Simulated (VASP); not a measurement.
The cost of calculations on InSb2As3

The system is a crystal of composition InSb2As3. A run at the r²SCAN level (6 atoms, 10×10×10 k mesh) needed 18 min in VASP, with 4 MPI ranks on an Intel Xeon 6975P-C (Granite Rapids).

Cell: 6 atoms, space group I4/mmm, edges of 9.208 Å, angles of 154.2°, 154.2° and 36.8°, 24.58 Å³ per atom. Single points with forces and stress, run with VASP 6.6.1. Settings: plane waves to 520 eV with PAW (As, In_d, Sb); a 10×10×10 k mesh; no spin polarisation.

Method  Gap (eV)  Pressure (GPa)  Largest force (eV/Å)  Wall time  Hardware                                                  Notes
PBE     none      0.0             0.005                 26 min     2 MPI ranks, Intel Xeon Platinum 8488C (Sapphire Rapids)  also bands on a path
r²SCAN  none      −1.8            0.020                 18 min     4 MPI ranks, Intel Xeon 6975P-C (Granite Rapids)

No cost ratio is given, since the runs differ in hardware and settings. A busy host probably lengthened the run of r²SCAN.

The r²SCAN run was launched with:
    mpirun -np 4 vasp_std > vasp.out

Each time is the wall time of a single run on a host shared with other jobs, which makes it rough. The results hold for the settings shown, and need not be converged.
